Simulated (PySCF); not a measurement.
# Timings for BH3Se: RPA@PBE and G₀W₀@PBE0

The system is BH3Se in a periodic box. A run at the G₀W₀@PBE0 level (5 atoms, 1×1×1 k mesh) finished in 30 s in PySCF, on 2 threads of an Arm Neoverse V1, building on an earlier run. Every run below took under a minute.

Cell: 5 atoms, edges of 12.000, 13.000 and 10.000 Å, angles of 90°. Single points, run with PySCF 2.14.0. Settings: Gaussian basis pob-tzvp-rev2 (all-electron); a 1×1×1 k mesh; no spin polarisation; integrals read from an earlier run. Each run used 2 threads of an Arm Neoverse V1.

| Method | Gap (eV) | Correlation energy (eV/atom) | Wall time | Notes |
| --- | --- | --- | --- | --- |
| RPA@PBE | – | −3.105 | 25 s | 10 frozen bands; time includes a second solve with a finite-size correction |
| G₀W₀@PBE0 | 11.21 | – | 30 s | 10 frozen bands |

No cost ratio is given, because of a start from an earlier run. The 11.21 eV of G₀W₀@PBE0 is a quasiparticle gap; its starting point has 6.89 eV.

The G₀W₀@PBE0 run was launched with `OMP_NUM_THREADS=2 python -u run.py > log`.

Each time is the wall time of a single run on a shared host, where other jobs can slow it. Gaps lie between the cell's highest filled and lowest empty level on the k mesh. The results hold for the settings shown, and need not be converged.
